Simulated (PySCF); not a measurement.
# C5H6F4 at 2 levels of theory: results, times and hardware

C5H6F4 (SMILES CC=C(F)CC(F)(F)F) has 15 atoms, and is taken here as neutral and with spin multiplicity 1. An NMR calculation at the PBE0/pcSseg-1 level (183 basis functions) finished in 23 s in PySCF, on 1 thread of an Arm Neoverse V1. Every run below took under a minute.

Neighbour distances: C–F 1.34 to 1.36 Å, C–C 1.32 to 1.52 Å, C–H 1.08 to 1.09 Å. NMR calculations, run with PySCF 2.14.0 (with in-house routines). Settings: density fitting. Each one ran with 1 thread of an Arm Neoverse V1.

| Method | Basis | Mean C shielding (ppm) | Mean H shielding (ppm) | HOMO–LUMO gap (eV) | Wall time | Notes |
| --- | --- | --- | --- | --- | --- | --- |
| OLYP | cc-pVDZ (156 functions) | 106.9 | 29.16 | 5.35 | 34 s |  |
| PBE0 | pcSseg-1 (183 functions) | 93.5 | 28.88 | 7.54 | 23 s | also field gradients |

No cost ratio is given, since the runs differ in settings.

Each time is the wall time of a single run on a shared host, where other jobs can slow it. The results hold for the settings shown, and need not be converged.
